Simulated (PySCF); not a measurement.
# The cost of calculations on CH8F3P3Si2

CH8F3P3Si2 (SMILES FC(F)(F)P([SiH3])PP[SiH3]) has 17 atoms, and is taken here as neutral and with spin multiplicity 1. An NMR calculation at the PBE0/pcSseg-1 level (228 basis functions) finished in 40 s in PySCF, on 1 thread of an AMD EPYC 7R43 (Zen 3).

Neighbour distances include: P–P 2.24 Å, Si–P 2.26 to 2.28 Å, C–P 1.90 Å, C–F 1.33 to 1.34 Å. NMR calculations, computed with PySCF 2.14.0 (with in-house routines). Settings: pcSseg-1 (228 functions); density fitting. Each run used 1 thread of an AMD EPYC 7R43 (Zen 3).
- B97-2: 37 s; mean C shielding 46.1 ppm, mean H shielding 27.51 ppm, HOMO–LUMO gap 5.74 eV
- PBE0 (continuum solvent, tetrahydrofuran): 40 s; mean C shielding 44.9 ppm, mean H shielding 27.22 ppm, HOMO–LUMO gap 6.00 eV

No cost ratio is given, since the runs differ in settings.

Each time is the wall time of a single run on a shared host, where other jobs can slow it. Results belong to these settings; their convergence is not shown here.
